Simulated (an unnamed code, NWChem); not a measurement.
MgNH2Br: results and run times by method

MgNH2Br (SMILES [NH2][Mg][Br]) has 5 atoms, and is taken here as neutral and with spin multiplicity 1. A run at the CCSD(T)/def2-QZVPP level (269 basis functions) took 3.3 s in the unnamed code, on one NVIDIA H100 GPU and 2 threads of an AMD EPYC 7R13 (Zen 3). Every run below took under five minutes.

Neighbour distances: Mg–Br 2.33 Å, Mg–N 1.87 Å, N–H 1.01 Å. Single points, run with the unnamed code.

Method     Basis                       Energy (hartree)  Correlation energy (hartree)  HOMO–LUMO gap (eV)  Dipole (D)  Wall time  Hardware                                            Notes
PBE-D4     def2-TZVPP (139 functions)  −2829.73257       –                             3.32                2.16        1.4 s      2 threads, AMD EPYC 7R13 (Zen 3)                    also forces
r²SCAN-D4  def2-TZVPP (139 functions)  −2830.24173       –                             4.05                2.24        2.3 s      2 threads, AMD EPYC 7R13 (Zen 3)                    also forces
B3LYP-D4   def2-TZVPP (139 functions)  −2830.36928       –                             4.87                2.19        1.8 s      2 threads, AMD EPYC 7R13 (Zen 3)                    also forces
PBE0-D4    def2-TZVPP (139 functions)  −2829.84514       –                             5.39                –           1.5 s      2 threads, AMD EPYC 7R13 (Zen 3)
ωB97M-V    def2-TZVPP (139 functions)  −2830.13568       –                             9.13                2.24        5.5 s      2 threads, AMD EPYC 7R13 (Zen 3)                    also forces
B2PLYP     def2-TZVPP (139 functions)  −2829.82314       –                             –                   –           2.7 s      2 threads, AMD EPYC 7R13 (Zen 3)                    11 frozen orbitals
CCSD(T)    def2-TZVPP (139 functions)  −2828.49703       −0.72789                      –                   –           1.5 s      1 × NVIDIA H100 + 2 threads, AMD EPYC 7R13 (Zen 3)  11 frozen orbitals
CCSD(T)    def2-QZVPP (269 functions)  −2828.91740       −1.08679                      –                   –           3.3 s      1 × NVIDIA H100 + 2 threads, AMD EPYC 7R13 (Zen 3)  11 frozen orbitals

With matching settings and hardware, r²SCAN-D4/def2-TZVPP took about 1.7 times as long as PBE-D4/def2-TZVPP, and ωB97M-V/def2-TZVPP about 4.1 times. No ratio to PBE-D4/def2-TZVPP is drawn for some of the others, since the runs differ in hardware or settings.

Neighbour distances: Mg–Br 2.33 Å, Mg–N 1.87 Å, N–H 1.01 Å. Single points, run with NWChem 7.3.0.

Method  Basis                   Energy (hartree)  HOMO–LUMO gap (eV)  Dipole (D)  Notes
PBE     cc-pVDZ (69 functions)  −2829.66936       3.10                2.43        also forces
r²SCAN  cc-pVDZ (69 functions)  −2830.18384       –                   2.51
B3LYP   6-31G* (73 functions)   −2830.01300       –                   2.63        Cartesian functions; also forces

No ratio to PBE/cc-pVDZ is drawn for r²SCAN/cc-pVDZ or B3LYP/6-31G*, since the runs differ in hardware or settings.

The CCSD(T)/def2-QZVPP run was launched with:
    dft run in.yaml --threads 2 --pin off --events-out ev --progress --plain --max-ram 20480MiB --backend cuda --devices 0, --max-vram 18GiB

Each time is the wall time of a single run on a shared host, where other jobs can slow it. Other jobs may have used the GPU too. The times of the unnamed code are those of a development build of December 2026. Unless noted, its times include a search for a lower state from other starts. The results hold for the settings shown, and need not be converged.
